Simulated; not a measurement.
# The cost of calculations on C3H10OSSi

C3H10OSSi (SMILES CO[SiH](C)CS) has 16 atoms, and is taken here as neutral and with spin multiplicity 1. A run at the CCSD(T)/def2-SVP level (142 basis functions) finished in 13 s, on 2 threads of an Intel Xeon 6975P-C (Granite Rapids).

Neighbour distances include: C–S 1.84 Å, Si–O 1.68 Å, Si–C 1.88 to 1.89 Å, C–O 1.41 Å. Single points, computed with an electronic-structure code. Each run used 2 threads of an Intel Xeon 6975P-C (Granite Rapids).
- MP2 (def2-TZVPP, 348 functions; 14 frozen orbitals): 8.7 s; energy −881.97308 hartree, correlation energy −1.06679 hartree
- CCSD(T) (def2-SVP, 142 functions; 14 frozen orbitals): 13 s; energy −881.38329 hartree, correlation energy −0.94786 hartree

No cost ratio is given, since the runs differ in settings.

Another geometry was used too. Neighbour distances include: C–S 1.82 Å, Si–O 1.62 Å, Si–C 1.90 Å, C–O 1.40 Å. Single point, computed with an electronic-structure code. Settings: def2-SVP (142 functions); no search from other starts. r²SCAN-D4 took 1.6 s on 2 threads of an Intel Xeon 6975P-C (Granite Rapids). Result: energy −882.75608 hartree, HOMO–LUMO gap 6.03 eV.

The CCSD(T)/def2-SVP run was launched with `dft run input.yaml --threads 2 --pin off --max-ram 5220MiB --events-out events.jsonl --progress --plain --runs-dir runs`.

Each time is the wall time of a single run on a host shared with other jobs, which makes it rough. The program was a development build of December 2026, and later builds may differ in speed. Unless noted, its times include a search for a lower state from other starts. Results belong to these settings; their convergence is not shown here.
